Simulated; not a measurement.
# How long does MP2 take for C10H21AuS?

C10H21AuS (SMILES CCCCCCCCCC[S][Au]) has 33 atoms, and is taken here as neutral and with spin multiplicity 1. A run at the MP2/def2-SVP level (295 basis functions) finished in 13 s, on 4 threads of an Arm Neoverse V2, building on an earlier run. Every run below took under a minute.

Neighbour distances: Au–S 2.27 Å, C–S 1.83 Å, C–C 1.53 to 1.54 Å, C–H 1.11 Å. Single points, run with an electronic-structure code. Settings: core potential. Each run used 4 threads of an Arm Neoverse V2.

| Method | Basis | Energy (hartree) | Correlation energy (hartree) | HOMO–LUMO gap (eV) | Dipole (D) | Wall time | Notes |
| --- | --- | --- | --- | --- | --- | --- | --- |
| PBE-D4 | def2-SVP (295 functions) | −926.58904 | – | 1.45 | – | 5.5 s | no search from other starts; started from an earlier run |
| r²SCAN-D4 | def2-TZVP (513 functions) | −927.60255 | – | 1.76 | – | 22 s | no search from other starts; started from an earlier run |
| HSE06 | def2-SVP (295 functions) | −926.59545 | – | – | 2.21 | 13 s | also forces |
| PBE0-D4 | def2-SVP (295 functions) | −926.65415 | – | 3.37 | – | 12 s | no search from other starts; started from an earlier run |
| MP2 | def2-SVP (295 functions) | −924.76605 | −1.93090 | – | – | 13 s | 15 frozen orbitals; no search from other starts; started from an earlier run |

No ratio to PBE-D4/def2-SVP is drawn for the higher levels, because of different settings or a start from an earlier run.

The MP2/def2-SVP run was launched with `dft run in.yaml --threads 4 --pin off --events-out ev --progress --plain --max-ram 6963MiB`.

Times are wall-clock times, each measured once on a shared host, where other jobs can slow it. The times of the program are those of a development build of December 2026. Unless noted, its times include a search for a lower state from other starts. The results hold for the settings shown, and need not be converged.
